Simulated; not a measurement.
# CH10OSi2 at 12 levels of theory: results, times and hardware

CH10OSi2 has 14 atoms, and is taken here as neutral and with spin multiplicity 1. A run at the CCSD(T)/def2-TZVPP level (286 basis functions) took 2.0 min, on 8 threads of an Arm Neoverse V1. Every run below took under five minutes.

Neighbour distances: Si–O 1.65 to 1.93 Å, Si–C 2.15 Å, Si–H 1.48 to 1.50 Å, C–H 1.09 to 1.10 Å. No bond of normal length joins CH9OSi2 and H, which come within 1.24 Å. The geometry comes from a search for a transition state. Single points, computed with an electronic-structure code. Each one ran with 8 threads of an Arm Neoverse V1.

| Method | Basis | Energy (hartree) | Correlation energy (hartree) | HOMO–LUMO gap (eV) | Wall time | Notes |
| --- | --- | --- | --- | --- | --- | --- |
| BLYP-D4 | def2-TZVPP (286 functions) | −698.31774 | – | – | 1.4 s |  |
| PBE-D4 | def2-TZVPP (286 functions) | −697.91177 | – | – | 1.5 s |  |
| B97M-V | def2-TZVPP (286 functions) | −698.18431 | – | – | 6.5 s |  |
| r²SCAN-D4 | def2-TZVPP (286 functions) | −698.24170 | – | – | 2.9 s |  |
| HF | STO-3G (38 functions) | −688.11600 | – | – | 0.10 s |  |
| B3LYP-D4 | def2-TZVPP (286 functions) | −698.42822 | – | – | 2.0 s |  |
| PBE0-D4 | def2-TZVPP (286 functions) | −697.98045 | – | 7.77 | 2.2 s |  |
| ωB97M-V | def2-TZVPP (286 functions) | −698.23990 | – | – | 6.0 s |  |
| B2PLYP | def2-TZVPP (286 functions) | −698.01674 | – | – | 3.9 s | 12 frozen orbitals |
| MP2 | def2-QZVPP (554 functions) | −697.23276 | −0.77999 | – | 17 s | 12 frozen orbitals |
| RPA@PBE | def2-TZVPP (286 functions) | −697.64803 | −1.28337 | – | 4.2 s | 12 frozen orbitals |
| CCSD(T) | def2-TZVPP (286 functions) | −697.24040 | −0.81247 | – | 2.0 min | 12 frozen orbitals |

With matching settings and hardware, B2PLYP/def2-TZVPP took about 2.6 times as long as PBE-D4/def2-TZVPP, RPA@PBE/def2-TZVPP about 2.8 times and CCSD(T)/def2-TZVPP about 79 times. No ratio to PBE-D4/def2-TZVPP is drawn for MP2/def2-QZVPP, since the runs differ in settings.

The CCSD(T)/def2-TZVPP run was launched with `dft run in.yaml --threads 8 --pin off --events-out ev --progress --plain --max-ram 19148MiB`.

Each time is the wall time of a single run on a shared host, where other jobs can slow it. The times of the program are those of a development build of December 2026. Unless noted, its times include a search for a lower state from other starts. Results belong to these settings; their convergence is not shown here.
